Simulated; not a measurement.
# Na9: results and run times by method

Na9 has 9 atoms, and is taken here with a charge of −1 and with spin multiplicity 1. A run at the CCSD(T)/def2-SVPD level (162 basis functions) finished in 3.6 min, on 4 threads of an Arm Neoverse V2, building on an earlier run.

Neighbour distances: Na–Na 3.41 to 3.93 Å. Single points, computed with an electronic-structure code. Settings: no search from other starts; started from an earlier run. Hardware for each run: 4 threads of an Arm Neoverse V2.

| Method | Basis | Energy (hartree) | Correlation energy (hartree) | HOMO–LUMO gap (eV) | Wall time | Notes |
| --- | --- | --- | --- | --- | --- | --- |
| BLYP | def2-TZVPD (315 functions) | −1460.71892 | – | 0.68 | 11 s |  |
| PBE | def2-TZVPD (315 functions) | −1459.70749 | – | 0.67 | 13 s | also forces |
| r²SCAN | def2-TZVPD (315 functions) | −1460.44014 | – | 0.74 | 24 s |  |
| HSE06 | def2-TZVPD (315 functions) | −1459.78195 | – | 0.83 | 19 s |  |
| PBE0 | def2-TZVPD (315 functions) | −1459.82457 | – | 1.39 | 36 s |  |
| r²SCAN0 | def2-TZVPD (315 functions) | −1460.37654 | – | 1.40 | 31 s |  |
| MP2 | def2-TZVPD (315 functions) | −1458.36214 | −1.64331 | – | 30 s | 9 frozen orbitals |
| CCSD(T) | def2-SVPD (162 functions) | −1456.39376 | −0.20316 | – | 3.6 min | 9 frozen orbitals |

No ratio to PBE/def2-TZVPD is drawn for the higher levels, since the runs differ in settings. The highest filled level lies above zero in at least one run, where the extra charge is then held only by the finite basis.

The CCSD(T)/def2-SVPD run was launched with `dft run in.yaml --threads 4 --pin off --events-out ev --progress --plain --max-ram 4787MiB`.

Times are wall-clock times, each measured once on a shared host, where other jobs can slow it. The times of the program are those of a development build of December 2026. Results belong to these settings; their convergence is not shown here.
